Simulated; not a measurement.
What PBE and CCSD(T) cost for Al2NH5

Al2NH5 has 8 atoms, and is taken here as neutral and with spin multiplicity 1. A run at the CCSD(T)/def2-TZVPP level (185 basis functions) needed 18 s, on 2 threads of an Arm Neoverse V2. Every run below took under a minute.

Neighbour distances: Al–Al 2.50 Å, Al–N 1.99 to 2.00 Å, Al–H 1.59 to 1.60 Å, N–H 1.02 Å. Single points, run with an electronic-structure code. Settings: def2-TZVPP (185 functions). Each run used 2 threads of an Arm Neoverse V2.

Method     Energy (hartree)  Correlation energy (hartree)  HOMO–LUMO gap (eV)  Wall time  Notes
PBE-D4     −542.31191        –                             –                   1.5 s
r²SCAN-D4  −542.56926        –                             –                   3.2 s
B3LYP-D4   −542.71801        –                             –                   2.1 s
PBE0-D4    −542.36340        –                             4.00                2.1 s
ωB97M-V    −542.58901        –                             –                   7.5 s
CCSD(T)    −541.67354        −0.43776                      –                   18 s       11 frozen orbitals

At the same numerical settings on the same kind of machine, r²SCAN-D4 took about 2.1 times as long as PBE-D4, ωB97M-V about 5.0 times and CCSD(T) about 12 times.

The CCSD(T) run was launched with:
    dft run in.yaml --threads 2 --pin off --events-out ev --progress --plain --max-ram 4352MiB

Each time is the wall time of a single run on a host shared with other jobs, which makes it rough. The times of the program are those of a development build of December 2026. Unless noted, its times include a search for a lower state from other starts. The results hold for the settings shown, and need not be converged.
